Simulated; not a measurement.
# The cost of calculations on C4H4BClN2

C4H4BClN2 (SMILES Bc1ccnc(Cl)n1) has 12 atoms, and is taken here as neutral and with spin multiplicity 1. A run at the CCSD(T)/def2-SVP level (136 basis functions) needed 13 s, on 2 threads of an Intel Xeon 6975P-C (Granite Rapids). Every run below took under a minute.

Neighbour distances include: C–Cl 1.73 Å, C–N 1.32 to 1.35 Å, C–C 1.40 Å, B–C 1.57 Å. Single points, run with an electronic-structure code. Hardware for each run: 2 threads of an Intel Xeon 6975P-C (Granite Rapids).

| Method | Basis | Energy (hartree) | Correlation energy (hartree) | Wall time | Notes |
| --- | --- | --- | --- | --- | --- |
| MP2 | def2-TZVPP (315 functions) | −748.25908 | −1.28896 | 9.9 s | 12 frozen orbitals |
| CCSD(T) | def2-SVP (136 functions) | −747.61418 | −1.12619 | 13 s | 12 frozen orbitals |

No ratio is drawn from the two times, since the runs differ in settings.

Another geometry was used too. Neighbour distances include: C–Cl 1.71 Å, C–N 1.31 to 1.34 Å, C–C 1.39 to 1.40 Å, B–C 1.57 Å. Single point, computed with an electronic-structure code. Settings: def2-SVP (136 functions); no search from other starts. r²SCAN-D4 took 1.5 s on 2 threads of an Intel Xeon 6975P-C (Granite Rapids). Result: energy −748.79451 hartree, HOMO–LUMO gap 2.59 eV.

The CCSD(T)/def2-SVP run was launched with `dft run input.yaml --threads 2 --pin off --max-ram 5220MiB --events-out events.jsonl --progress --plain --runs-dir runs`.

Each time is the wall time of a single run on a shared host, where other jobs can slow it. The times of the program are those of a development build of December 2026. Unless noted, its times include a search for a lower state from other starts. Results belong to these settings; their convergence is not shown here.
